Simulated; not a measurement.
# What PBEsol and PBE0 cost for SiH2Se2F2

SiH2Se2F2 has 7 atoms, and is taken here with a charge of −1 and with spin multiplicity 2. A run at the PBE0/def2-TZVPD level (255 basis functions) took 24 s, on 2 threads of an Arm Neoverse V1.

Neighbour distances: Si–Se 2.25 Å, Si–F 1.61 Å, Se–H 1.47 Å. Single point, run with an electronic-structure code. Settings: def2-TZVPD (255 functions); unrestricted; no search from other starts. PBE0 took 24 s on 2 threads of an Arm Neoverse V1. Result: energy −5292.90137 hartree.

Another geometry was used too. Neighbour distances: Si–Se 2.25 Å, Si–F 1.58 Å, Se–H 1.47 Å. Single point with forces, run with an electronic-structure code. Settings: STO-3G (57 functions); unrestricted. PBEsol took 0.95 s on 4 threads of an Intel Xeon Platinum 8175M (Skylake). Result: energy −5228.14019 hartree.

The PBE0/def2-TZVPD run was launched with `dft run input.yaml --threads 2 --pin off --max-ram 5220MiB --events-out events.jsonl --progress --plain --runs-dir runs`.

Times are wall-clock times, each measured once on a shared host, where other jobs can slow it. The times of the program are those of a development build of December 2026. Unless noted, its times include a search for a lower state from other starts. Results belong to these settings; their convergence is not shown here.
